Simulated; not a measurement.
# How long does r²SCAN take for AlGeHBrF?

AlGeHBrF has 5 atoms, and is taken here with a charge of +1 and with spin multiplicity 2. A run at the r²SCAN-D4/def2-SVP level (101 basis functions) finished in 2.6 s, on 2 threads of an Intel Xeon Platinum 8375C (Ice Lake). Every run below took under ten seconds.

Neighbour distances: Ge–Br 2.27 Å, Al–Ge 2.81 Å, Al–F 1.65 Å, Al–H 1.53 Å. Single points, run with an electronic-structure code. Settings: unrestricted. Hardware for each run: 2 threads of an Intel Xeon Platinum 8375C (Ice Lake).
- r²SCAN-D4 (def2-SVP, 101 functions; no search from other starts): 2.6 s; energy −4993.01888 hartree
- HF (STO-3G, 51 functions): 1.3 s; energy −4933.92213 hartree

No cost ratio is given, since the runs differ in settings.

The r²SCAN-D4/def2-SVP run was launched with `dft run input.yaml --threads 2 --pin off --max-ram 4350MiB --events-out events.jsonl --progress --plain --runs-dir runs`.

Each time is the wall time of a single run on a host shared with other jobs, which makes it rough. The times of the program are those of a development build of December 2026. Unless noted, its times include a search for a lower state from other starts. The results hold for the settings shown, and need not be converged.
